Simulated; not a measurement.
# How long does r²SCAN take for InGeSiH3?

InGeSiH3 (SMILES [SiH2]=[Ge-][InH+]) has 6 atoms, and is taken here as neutral and with spin multiplicity 1. A run at the r²SCAN-D4/def2-SVP level (91 basis functions) finished in 1.7 s, on 2 threads of an Intel Xeon Platinum 8259CL (Cascade Lake). Every run below took under ten seconds.

Neighbour distances: In–Ge 2.66 Å, Ge–Si 2.26 Å, In–H 2.01 Å, Si–H 1.48 to 1.49 Å. Single points, computed with an electronic-structure code. Hardware for each run: 2 threads of an Intel Xeon Platinum 8259CL (Cascade Lake).
- r²SCAN-D4 (def2-SVP, 91 functions; no search from other starts; core potential): 1.7 s; energy −2558.06863 hartree, HOMO–LUMO gap 2.40 eV
- HF (STO-3G, 57 functions): 0.89 s; energy −8021.80670 hartree

No ratio is drawn from the two times, since the runs differ in settings.

The r²SCAN-D4/def2-SVP run was launched with `dft run input.yaml --threads 2 --pin off --max-ram 4350MiB --events-out events.jsonl --progress --plain --runs-dir runs`.

Times are wall-clock times, each measured once on a shared host, where other jobs can slow it. The times of the program are those of a development build of December 2026. Unless noted, its times include a search for a lower state from other starts. Results belong to these settings; their convergence is not shown here.
